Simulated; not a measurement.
# The cost of calculations on SnSiNF

SnSiNF has 4 atoms, and is taken here as neutral and with spin multiplicity 1. A run at the CCSD(T)/def2-TZVPP level (154 basis functions) took 81 s, on 1 thread of an Arm Neoverse V1.

Neighbour distances: Sn–F 1.96 Å, Sn–N 2.05 Å, Si–N 1.58 Å. Single points, run with an electronic-structure code. Settings: core potential. Each one ran with 1 thread of an Arm Neoverse V1.
- PBE0 (def2-TZVPD, 176 functions; also forces): 8.7 s; energy −658.23801 hartree, HOMO–LUMO gap 4.80 eV, dipole 3.01 D
- CCSD(T) (def2-TZVPP, 154 functions; 11 frozen orbitals): 81 s; energy −657.17387 hartree, correlation energy −0.88034 hartree

No ratio is drawn from the two times, since the runs differ in settings.

Another geometry was used too. Neighbour distances: Sn–F 2.12 Å, Sn–N 2.05 Å, Si–N 1.61 Å. Single point, run with an electronic-structure code. Settings: def2-SVP (72 functions); no search from other starts; core potential. r²SCAN-D4 took 1.9 s on 1 thread of an Arm Neoverse V1. Result: energy −658.17628 hartree.

The CCSD(T)/def2-TZVPP run was launched with `dft run input.yaml --threads 1 --pin off --max-ram 2610MiB --events-out events.jsonl --progress --plain --runs-dir runs`.

Each time is the wall time of a single run on a shared host, where other jobs can slow it. The program was a development build of December 2026, and later builds may differ in speed. Unless noted, its times include a search for a lower state from other starts. Results belong to these settings; their convergence is not shown here.
